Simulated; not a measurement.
# C2H2ClFNa: results and run times by method

C2H2ClFNa has 7 atoms, and is taken here as neutral and with spin multiplicity 2. A run at the r²SCAN-D4/def2-SVP level (85 basis functions) took 6.9 s, on 1 thread of an Arm Neoverse V2. Every run below took under ten seconds.

Neighbour distances include: Na–Cl 2.62 Å, C–Cl 1.73 Å, Na–F 2.70 Å, Na–C 2.58 to 2.91 Å. Single points, computed with an electronic-structure code. Settings: unrestricted. Each run used 1 thread of an Arm Neoverse V2.

| Method | Basis | Energy (hartree) | Wall time | Notes |
| --- | --- | --- | --- | --- |
| r²SCAN-D4 | def2-SVP (85 functions) | −799.20325 | 6.9 s | no search from other starts |
| HF | STO-3G (35 functions) | −788.34361 | 0.28 s |  |

No cost ratio is given, since the runs differ in settings.

The r²SCAN-D4/def2-SVP run was launched with `dft run input.yaml --threads 1 --pin off --max-ram 2610MiB --events-out events.jsonl --progress --plain --runs-dir runs`.

Each time is the wall time of a single run on a shared host, where other jobs can slow it. The program was a development build of December 2026, and later builds may differ in speed. Unless noted, its times include a search for a lower state from other starts. Results belong to these settings; their convergence is not shown here.
